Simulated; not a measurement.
# K8MgZn7F24: results and run times by method

The system is a supercell of composition K8MgZn7F24. A run at the HSE06 level (40 atoms, 1×1×1 shifted k mesh) needed 49 s, on 8 threads of an Intel Xeon Platinum 8488C (Sapphire Rapids). Every run below took under five minutes.

Cell: 40 atoms, edges of 8.105 Å, angles of 90°, 13.31 Å³ per atom. Single point with forces, populations and analysis of states, computed with an electronic-structure code. Settings: plane waves to 420 eV with PAW; a 1×1×1 shifted k mesh; no spin polarisation; symmetry off. HSE06 took 49 s on 8 threads of an Intel Xeon Platinum 8488C (Sapphire Rapids). Result: gap 7.66 eV, largest force 0.091 eV/Å.

Starting cell: 40 atoms, edges of 8.105 Å, angles of 90°, 13.31 Å³ per atom. Its atoms' positions may differ from those above. Relaxation of the atoms, computed with an electronic-structure code. Further output: populations and fields on a grid. Settings: plane waves to 420 eV with PAW; a 1×1×1 shifted k mesh; no spin polarisation; symmetry off. PBEsol took 1.9 min on 8 threads of an AMD EPYC 7R43 (Zen 3). Result: gap 4.84 eV.

The HSE06 run was launched with `dft run in.yaml --threads 8 --pin off --max-ram 13300MiB --runs-dir r --events-out ev --progress --plain`.

Each time is the wall time of a single run on a host shared with other jobs, which makes it rough. The program was a development build of December 2026, and later builds may differ in speed. Gaps lie between the cell's highest filled and lowest empty level on the k mesh. The 1×1×1 mesh is coarse, and a denser one would cost more. Results belong to these settings; their convergence is not shown here.
